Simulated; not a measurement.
# B24O37 at 3 levels of theory: results, times and hardware

The system is a supercell of composition B24O37 with a charge of +1 per cell. A run at the HSE06 level (61 atoms, 1×1×1 shifted k mesh) took 4.6 min, on 8 threads of an Intel Xeon at 2.5 GHz (Skylake/Cascade Lake), building on an earlier run. Every run below took under five minutes.

Cell: 61 atoms, edges of 11.257, 11.257 and 9.429 Å, angles of 131.3°, 131.3° and 84°, 8.98 Å³ per atom. Single points with forces, run with an electronic-structure code. Settings: spin-polarised; total moment held. Each one ran with 8 threads of an Intel Xeon at 2.5 GHz (Skylake/Cascade Lake).
- PBEsol (plane waves to 420 eV with PAW (an earlier set); 2×2×2 shifted mesh; started from an earlier run; also populations, field gradients and analysis of states): 57 s; gap 1.01 eV, largest force 0.052 eV/Å, net moment 1.00 μB
- r²SCAN (plane waves to 500 eV with PAW (an earlier set); 1×1×1 shifted mesh): 46 s; gap 1.62 eV, largest force 0.351 eV/Å, net moment 1.00 μB
- HSE06 (plane waves to 420 eV with PAW (an earlier set); 1×1×1 shifted mesh; started from an earlier run; also populations, field gradients and analysis of states): 4.6 min; gap 3.08 eV, largest force 1.626 eV/Å, net moment 1.00 μB

No ratio to PBEsol is drawn for r²SCAN or HSE06, since the runs differ in settings.

The HSE06 run was launched with `dft run input.yaml --threads 8 --pin off --max-ram 19783MiB --backend cpu --events-out ev --progress --plain --runs-dir out`.

Each time is the wall time of a single run on a shared host, where other jobs can slow it. The times of the program are those of a development build of December 2026. With spin, its times can include a search for a lower state. Gaps lie between the cell's highest filled and lowest empty level on the k mesh. The 1×1×1 and 2×2×2 meshes are coarse, and a denser one would cost more. The results hold for the settings shown, and need not be converged.
